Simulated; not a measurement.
# What r²SCAN and CCSD(T) cost for GaSnSiH3O

GaSnSiH3O has 7 atoms, and is taken here as neutral and with spin multiplicity 1. A run at the CCSD(T)/def2-SVP level (105 basis functions) finished in 15 s, on 2 threads of an Intel Xeon Platinum 8259CL (Cascade Lake). Every run below took under a minute.

Neighbour distances: Sn–Si 2.71 Å, Sn–O 2.01 Å, Ga–O 1.81 Å, Si–H 1.50 Å. Single points, computed with an electronic-structure code. Settings: core potential. Each run used 2 threads of an Intel Xeon Platinum 8259CL (Cascade Lake).

| Method | Basis | Energy (hartree) | Correlation energy (hartree) | HOMO–LUMO gap (eV) | Dipole (D) | Wall time | Notes |
| --- | --- | --- | --- | --- | --- | --- | --- |
| PBE0 | def2-TZVPD (220 functions) | −2505.31598 | – | 3.27 | 1.27 | 9.9 s | also forces |
| MP2 | def2-TZVPP (213 functions) | −2503.11183 | −0.87444 | – | – | 12 s | 19 frozen orbitals |
| CCSD(T) | def2-SVP (105 functions) | −2502.40592 | −0.62337 | – | – | 15 s | 19 frozen orbitals |

No ratio to PBE0/def2-TZVPD is drawn for MP2/def2-TZVPP or CCSD(T)/def2-SVP, since the runs differ in settings.

Another geometry was used too. Neighbour distances: Sn–Si 2.62 Å, Sn–O 2.03 Å, Ga–O 1.78 Å, Si–H 1.48 to 1.49 Å. Single point, run with an electronic-structure code. Settings: def2-SVP (105 functions); no search from other starts; core potential. r²SCAN-D4 took 2.2 s on 2 threads of an Intel Xeon Platinum 8259CL (Cascade Lake). Result: energy −2505.32396 hartree, HOMO–LUMO gap 1.99 eV.

The CCSD(T)/def2-SVP run was launched with `dft run input.yaml --threads 2 --pin off --max-ram 4350MiB --events-out events.jsonl --progress --plain --runs-dir runs`.

Times are wall-clock times, each measured once on a shared host, where other jobs can slow it. The times of the program are those of a development build of December 2026. Unless noted, its times include a search for a lower state from other starts. The results hold for the settings shown, and need not be converged.
